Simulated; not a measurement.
Timings for CH3GaO: HF and r²SCAN

CH3GaO (SMILES [CH2-][Ga+][OH]) has 6 atoms, and is taken here as neutral and with spin multiplicity 1. A run at the r²SCAN-D4/def2-SVP level (75 basis functions) took 3.3 s, on 1 thread of an Intel Xeon at 2.5 GHz (Skylake/Cascade Lake). Every run below took under ten seconds.

Neighbour distances: Ga–O 1.70 Å, Ga–C 1.98 Å, O–H 0.95 Å, C–H 1.11 Å. Single points, computed with an electronic-structure code. Each one ran with 1 thread of an Intel Xeon at 2.5 GHz (Skylake/Cascade Lake).

Method     Basis                    Energy (hartree)  Wall time  Notes
r²SCAN-D4  def2-SVP (75 functions)  −2039.50834       3.3 s      no search from other starts
HF         STO-3G (31 functions)    −2013.73013       0.58 s

No cost ratio is given, since the runs differ in settings.

The r²SCAN-D4/def2-SVP run was launched with:
    dft run input.yaml --threads 1 --pin off --max-ram 2610MiB --events-out events.jsonl --progress --plain --runs-dir runs

Times are wall-clock times, each measured once on a shared host, where other jobs can slow it. The times of the program are those of a development build of December 2026. Unless noted, its times include a search for a lower state from other starts. The results hold for the settings shown, and need not be converged.
